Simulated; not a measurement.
# NaLu3W at 2 levels of theory: results, times and hardware

The system is a crystal of composition NaLu3W. A run at the r²SCAN level (5 atoms, 6×6×6 k mesh) finished in 76 s, on 1 thread of an Intel Xeon 6975P-C (Granite Rapids).

Starting cell: 5 atoms, space group C2, edges of 5.354, 5.354 and 5.346 Å, angles of 97°, 97° and 73.5°, 29.04 Å³ per atom. Relaxation of cell and atoms, run with an electronic-structure code. Settings: plane waves to 420 eV with PAW; a 6×6×6 k mesh; no spin polarisation. PBE took 6.5 min on 1 thread of an Intel Xeon 6975P-C (Granite Rapids). Result: relaxed volume 29.96 Å³/atom, no gap.

Another cell: 5 atoms, edges of 5.399, 5.399 and 5.280 Å, angles of 90.2°, 90.2° and 76.7°, 29.96 Å³ per atom. Single point with forces and stress, run with an electronic-structure code. Settings: plane waves to 500 eV with PAW; a 6×6×6 k mesh; no spin polarisation. r²SCAN took 76 s on 1 thread of an Intel Xeon 6975P-C (Granite Rapids). Result: no gap, pressure −0.9 GPa, largest force 0.159 eV/Å.

The r²SCAN run was launched with `dft run input.yaml --threads 1 --pin off --max-ram 2560MiB --backend cpu --events-out ev --progress --plain --runs-dir out`.

Each time is the wall time of a single run on a shared host, where other jobs can slow it. The program was a development build of December 2026, and later builds may differ in speed. Results belong to these settings; their convergence is not shown here.
